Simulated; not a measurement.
# What HF and r²SCAN cost for C6H4O2S

C6H4O2S (SMILES Sc1cc2occc2o1) has 13 atoms, and is taken here as neutral and with spin multiplicity 1. A run at the r²SCAN-D4/def2-SVP level (150 basis functions) needed 2.5 s, on 4 threads of an Arm Neoverse V1.

Neighbour distances include: C–S 1.75 Å, C–O 1.34 to 1.36 Å, C–C 1.37 to 1.41 Å, S–H 1.33 Å. Single points, computed with an electronic-structure code. Each one ran with 4 threads of an Arm Neoverse V1.

| Method | Basis | Energy (hartree) | Wall time | Notes |
| --- | --- | --- | --- | --- |
| r²SCAN-D4 | def2-SVP (150 functions) | −778.98397 | 2.5 s | no search from other starts |
| HF | STO-3G (53 functions) | −767.57144 | 0.26 s |  |

No cost ratio is given, since the runs differ in settings.

The r²SCAN-D4/def2-SVP run was launched with `dft run input.yaml --threads 4 --pin off --max-ram 7830MiB --events-out events.jsonl --progress --plain --runs-dir runs`.

Times are wall-clock times, each measured once on a shared host, where other jobs can slow it. The program was a development build of December 2026, and later builds may differ in speed. Unless noted, its times include a search for a lower state from other starts. Results belong to these settings; their convergence is not shown here.
